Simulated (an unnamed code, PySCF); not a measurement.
# The cost of calculations on C7H4F2

C7H4F2 (SMILES FC1(F)c2ccccc21) has 13 atoms, and is taken here as neutral and with spin multiplicity 1. A run at the CCSD(T)/def2-SVP level (146 basis functions) needed 47 s in the unnamed code, on 4 threads of an Arm Neoverse V1.

Neighbour distances: C–F 1.35 Å, C–C 1.37 to 1.46 Å, C–H 1.09 Å. Single points, computed with the unnamed code. Hardware for each run: 4 threads of an Arm Neoverse V1.

| Method | Basis | Energy (hartree) | Correlation energy (hartree) | Wall time | Notes |
| --- | --- | --- | --- | --- | --- |
| MP2 | def2-TZVPP (335 functions) | −467.94101 | −1.58335 | 11 s | 9 frozen orbitals |
| CCSD(T) | def2-SVP (146 functions) | −467.16732 | −1.35048 | 47 s | 9 frozen orbitals |

No ratio is drawn from the two times, since the runs differ in settings.

Another geometry was used too. Neighbour distances: C–F 1.35 Å, C–C 1.37 to 1.47 Å, C–H 1.08 Å. TDDFT calculation with polarisability, run with PySCF 2.14.0 (with in-house routines). Settings: def2-SVPD (218 functions); density fitting; PBE0 (6 singlets and 2 triplets) on 1 thread of an Intel Xeon Platinum 8488C (Sapphire Rapids). Result: lowest singlet excitation 5.50 eV, HOMO–LUMO gap 6.74 eV.

Neighbour distances: C–F 1.35 Å, C–C 1.37 to 1.47 Å, C–H 1.08 Å. Single point, computed with the unnamed code. Settings: def2-SVP (146 functions); no search from other starts. r²SCAN-D4 took 2.1 s on 4 threads of an Arm Neoverse V1. Result: energy −468.15462 hartree.

The CCSD(T)/def2-SVP run was launched with `dft run input.yaml --threads 4 --pin off --max-ram 7830MiB --events-out events.jsonl --progress --plain --runs-dir runs`.

Times are wall-clock times, each measured once on a host shared with other jobs, which makes it rough. The times of the unnamed code are those of a development build of December 2026. Unless noted, its times include a search for a lower state from other starts. Results belong to these settings; their convergence is not shown here.
